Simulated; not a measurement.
# Si2PH6F at 2 levels of theory: results, times and hardware

Si2PH6F (SMILES F[Si-]([SiH3])[PH3+]) has 10 atoms, and is taken here as neutral and with spin multiplicity 1. A run at the r²SCAN-D4/def2-SVP level (98 basis functions) took 1.9 s, on 2 threads of an Intel Xeon Platinum 8259CL (Cascade Lake).

Neighbour distances include: Si–P 2.41 Å, Si–Si 2.33 Å, Si–F 1.65 Å, P–H 1.38 to 1.42 Å. Single points, computed with an electronic-structure code. Hardware for each run: 2 threads of an Intel Xeon Platinum 8259CL (Cascade Lake).

| Method | Basis | Energy (hartree) | HOMO–LUMO gap (eV) | Wall time | Notes |
| --- | --- | --- | --- | --- | --- |
| r²SCAN-D4 | def2-SVP (98 functions) | −1023.27325 | 2.57 | 1.9 s | no search from other starts |
| HF | STO-3G (38 functions) | −1009.58940 | – | 0.28 s |  |

No ratio is drawn from the two times, since the runs differ in settings.

The r²SCAN-D4/def2-SVP run was launched with `dft run input.yaml --threads 2 --pin off --max-ram 4350MiB --events-out events.jsonl --progress --plain --runs-dir runs`.

Each time is the wall time of a single run on a host shared with other jobs, which makes it rough. The program was a development build of December 2026, and later builds may differ in speed. Unless noted, its times include a search for a lower state from other starts. The results hold for the settings shown, and need not be converged.
